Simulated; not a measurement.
GeSiP: results and run times by method

GeSiP has 3 atoms, and is taken here with a charge of +1 and with spin multiplicity 3, which need not be its ground state. A run at the CCSDT(Q)/cc-pVTZ level (111 basis functions) needed 85 s, on one NVIDIA H100 GPU and 2 threads of an AMD EPYC 7R13 (Zen 3). Every run below took under five minutes.

Neighbour distances: Ge–P 2.19 Å, Si–P 2.08 Å. Single points, computed with an electronic-structure code. Settings: cc-pVTZ (111 functions); unrestricted.

Method    Energy (hartree)  Correlation energy (hartree)  Wall time  Hardware                                            Notes
BLYP      −2707.60317       –                             4.1 s      1 × NVIDIA H100 + 2 threads, AMD EPYC 7R13 (Zen 3)
PBE       −2706.91347       –                             8.0 s      1 × NVIDIA H100 + 2 threads, AMD EPYC 7R13 (Zen 3)
r²SCAN    −2707.45785       –                             9.5 s      1 × NVIDIA H100 + 2 threads, AMD EPYC 7R13 (Zen 3)
HF        −2704.75628       –                             29 s       1 thread, AMD EPYC 7R13 (Zen 3)
B3LYP     −2707.60495       –                             3.7 s      1 × NVIDIA H100 + 2 threads, AMD EPYC 7R13 (Zen 3)
PBE0      −2707.00992       –                             2.6 s      1 × NVIDIA H100 + 2 threads, AMD EPYC 7R13 (Zen 3)
ωB97M-V   −2707.37296       –                             4.9 s      1 × NVIDIA H100 + 2 threads, AMD EPYC 7R13 (Zen 3)
B2PLYP    −2706.86930       –                             2.9 s      1 × NVIDIA H100 + 2 threads, AMD EPYC 7R13 (Zen 3)  24 frozen orbitals
RPA@PBE   −2705.22835       −0.53050                      5.5 s      1 × NVIDIA H100 + 2 threads, AMD EPYC 7R13 (Zen 3)  24 frozen orbitals
CCSD(T)   −2705.07717       −0.32089                      24 s       1 × NVIDIA H100 + 2 threads, AMD EPYC 7R13 (Zen 3)  24 frozen orbitals
CCSDT(Q)  −2705.08201       −0.32572                      85 s       1 × NVIDIA H100 + 2 threads, AMD EPYC 7R13 (Zen 3)  24 frozen orbitals

No ratio to PBE is drawn for the higher levels, because of searches for a lower state. CCSDT(Q) lies 4.84 millihartree below CCSD(T).

The CCSDT(Q) run was launched with:
    dft run in.yaml --threads 2 --pin off --events-out ev --progress --plain --max-ram 23808MiB --backend cuda --devices 0, --max-vram 18GiB

Times are wall-clock times, each measured once on a host shared with other jobs, which makes it rough. Other jobs may have used the GPU too. The program was a development build of December 2026, and later builds may differ in speed. Unless noted, its times include a search for a lower state from other starts. Results belong to these settings; their convergence is not shown here.
